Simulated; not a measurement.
# Timings for B9N9: PBE, PBE0 and more

B9N9 has 18 atoms, and is taken here as neutral and with spin multiplicity 1. A run at the PBE0-D4/def2-TZVP level (558 basis functions) finished in 36 s, on 4 threads of an Arm Neoverse V2, building on an earlier run. Every run below took under a minute.

Neighbour distances: B–N 1.29 to 1.42 Å. Single points, computed with an electronic-structure code. Settings: def2-TZVP (558 functions); no search from other starts; started from an earlier run. Each run used 4 threads of an Arm Neoverse V2.

| Method | Energy (hartree) | HOMO–LUMO gap (eV) | Dipole (D) | Wall time | Notes |
| --- | --- | --- | --- | --- | --- |
| PBE-D4 | −716.14992 | 0.03 | 1.86 | 17 s | also forces |
| r²SCAN-D4 | −716.62951 | 0.03 | – | 28 s |  |
| PBE0-D4 | −716.12575 | 0.48 | – | 36 s |  |

No ratio to PBE-D4 is drawn for r²SCAN-D4 or PBE0-D4, since the runs differ in settings.

The PBE0-D4 run was launched with `dft run in.yaml --threads 4 --pin off --events-out ev --progress --plain --max-ram 6963MiB`.

Times are wall-clock times, each measured once on a shared host, where other jobs can slow it. The times of the program are those of a development build of December 2026. The results hold for the settings shown, and need not be converged.
